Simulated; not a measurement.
# What HF and r²SCAN cost for InSiH4Cl

InSiH4Cl has 7 atoms, and is taken here as neutral and with spin multiplicity 1. A run at the r²SCAN-D4/def2-SVP level (82 basis functions) took 3.6 s, on 1 thread of an Intel Xeon at 2.5 GHz (Skylake/Cascade Lake). Every run below took under ten seconds.

Neighbour distances: In–Cl 2.40 Å, Si–H 1.46 to 1.48 Å. No bond of normal length joins InCl and SiH4, which come within 3.34 Å. Single points, run with an electronic-structure code. Each run used 1 thread of an Intel Xeon at 2.5 GHz (Skylake/Cascade Lake).

| Method | Basis | Energy (hartree) | HOMO–LUMO gap (eV) | Wall time | Notes |
| --- | --- | --- | --- | --- | --- |
| r²SCAN-D4 | def2-SVP (82 functions) | −942.05837 | 4.16 | 3.6 s | no search from other starts; core potential |
| HF | STO-3G (49 functions) | −6425.42870 | – | 1.6 s |  |

No cost ratio is given, since the runs differ in settings.

The r²SCAN-D4/def2-SVP run was launched with `dft run input.yaml --threads 1 --pin off --max-ram 2610MiB --events-out events.jsonl --progress --plain --runs-dir runs`.

Times are wall-clock times, each measured once on a shared host, where other jobs can slow it. The program was a development build of December 2026, and later builds may differ in speed. Unless noted, its times include a search for a lower state from other starts. Results belong to these settings; their convergence is not shown here.
